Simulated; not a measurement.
# As2O5: results and run times by method

The system is a crystal of composition As2O5. A run at the r²SCAN level (7 atoms, 8×8×6 k mesh) finished in 30 s, on 1 thread of an Intel Xeon 6975P-C (Granite Rapids), building on an earlier run.

Cell: 7 atoms, space group C2, edges of 4.967, 4.967 and 4.605 Å, angles of 109.5°, 109.5° and 54.2°, 12.19 Å³ per atom. Single points with analysis of states, run with an electronic-structure code. Settings: an 8×8×6 k mesh; no spin polarisation; started from an earlier run. Each one ran with 1 thread of an Intel Xeon 6975P-C (Granite Rapids).

| Method | Basis | Gap (eV) | Wall time |
| --- | --- | --- | --- |
| PBE | PAW, 420 eV | 1.39 | 21 s |
| r²SCAN | PAW, 500 eV | 1.84 | 30 s |

No cost ratio is given, since the runs differ in settings.

The r²SCAN run was launched with `dft run input.yaml --threads 1 --pin off --max-ram 2560MiB --backend cpu --events-out ev --progress --plain --runs-dir out`.

Each time is the wall time of a single run on a host shared with other jobs, which makes it rough. The times of the program are those of a development build of December 2026. Gaps are read on the k mesh, which can miss the band edges. Results belong to these settings; their convergence is not shown here.
